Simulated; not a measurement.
# Timings for Sn3N4Te: PBE and r²SCAN

The system is a crystal of composition Sn3N4Te. A run at the r²SCAN level (8 atoms, 6×6×6 k mesh) finished in 93 s, on 1 thread of an Arm Neoverse V1.

Cell: 8 atoms, space group C2/m, edges of 6.411, 6.411 and 6.348 Å, angles of 118.4°, 118.4° and 82.7°, 25.06 Å³ per atom. Single points with forces and stress, run with an electronic-structure code. Settings: a 6×6×6 k mesh; no spin polarisation. Each one ran with 1 thread of an Arm Neoverse V1.
- PBE (plane waves to 420 eV with PAW; also bands on a path, DOS, Bader charges, populations and fields on a grid): 4.0 min; no gap, pressure 0.0 GPa, largest force 0.005 eV/Å
- r²SCAN (plane waves to 500 eV with PAW): 93 s; no gap, pressure −1.8 GPa, largest force 1.110 eV/Å

No cost ratio is given, since the runs differ in settings.

The r²SCAN run was launched with `dft run input.yaml --threads 1 --pin off --max-ram 2560MiB --backend cpu --events-out ev --progress --plain --runs-dir out`.

Each time is the wall time of a single run on a host shared with other jobs, which makes it rough. The program was a development build of December 2026, and later builds may differ in speed. Results belong to these settings; their convergence is not shown here.
